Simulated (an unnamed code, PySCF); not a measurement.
# The cost of calculations on C4H9O

C4H9O (SMILES C[C+](C)CO) has 14 atoms, and is taken here with a charge of +1 and with spin multiplicity 1.

Neighbour distances: C–O 1.39 Å, C–C 1.44 to 1.46 Å, O–H 0.96 Å, C–H 1.09 to 1.11 Å. Single points, run with the unnamed code. Each one ran with 2 threads of an AMD EPYC (Zen 3).
- r²SCAN-D4 (def2-SVP, 115 functions; no search from other starts): 4.8 s; energy −232.45091 hartree
- HF (STO-3G, 34 functions): 0.69 s; energy −228.45163 hartree

No ratio is drawn from the two times, since the runs differ in settings.

Neighbour distances: C–O 1.39 Å, C–C 1.44 to 1.46 Å, O–H 0.96 Å, C–H 1.09 to 1.11 Å. Single point, run with PySCF 2.14.0 (with in-house routines). Settings: def2-TZVP (209 functions); density fitting; ωB97X-D3(BJ). Result: energy −232.95173 hartree, HOMO–LUMO gap 9.80 eV.

The r²SCAN-D4/def2-SVP run was launched with `dft run input.yaml --threads 2 --pin off --max-ram 4350MiB --events-out events.jsonl --progress --plain --runs-dir runs`.

Each time is the wall time of a single run on a shared host, where other jobs can slow it. The times of the unnamed code are those of a development build of December 2026. Unless noted, its times include a search for a lower state from other starts. Results belong to these settings; their convergence is not shown here.
